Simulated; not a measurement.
The cost of calculations on CaSi11N16

The system is a supercell of composition CaSi11N16. A run at the HSE06 level (28 atoms, 1×1×1 shifted k mesh) needed 21 s, on one NVIDIA H100 GPU and 2 threads of an AMD EPYC 7R13 (Zen 3), building on an earlier run. Every run below took under a minute.

Cell: 28 atoms, edges of 7.663, 7.663 and 5.852 Å, angles of 90°, 90° and 120°, 10.63 Å³ per atom. Single points with forces, computed with an electronic-structure code. Settings: a 1×1×1 shifted k mesh; no spin polarisation. Each one ran with one NVIDIA H100 GPU and 2 threads of an AMD EPYC 7R13 (Zen 3).

Method  Basis                         Gap (eV)  Largest force (eV/Å)  Wall time  Notes
LDA     PAW (an earlier set), 420 eV  3.30      0.399                 14 s
PBE     PAW (an earlier set), 550 eV  3.41      0.010                 13 s
r²SCAN  PAW (an earlier set), 500 eV  3.90      0.387                 14 s
HSE06   PAW (an earlier set), 420 eV  5.13      0.446                 21 s       started from an earlier run; also populations and analysis of states

No ratio to PBE is drawn for r²SCAN or HSE06, since the runs differ in settings. From LDA to HSE06 the gap goes from 3.30 to 5.13 eV.

Each time is the wall time of a single run on a host shared with other jobs, which makes it rough. Other jobs may have used the GPU too. The program was a development build of December 2026, and later builds may differ in speed. Gaps lie between the cell's highest filled and lowest empty level on the k mesh. The 1×1×1 mesh is coarse, and a denser one would cost more. The results hold for the settings shown, and need not be converged.
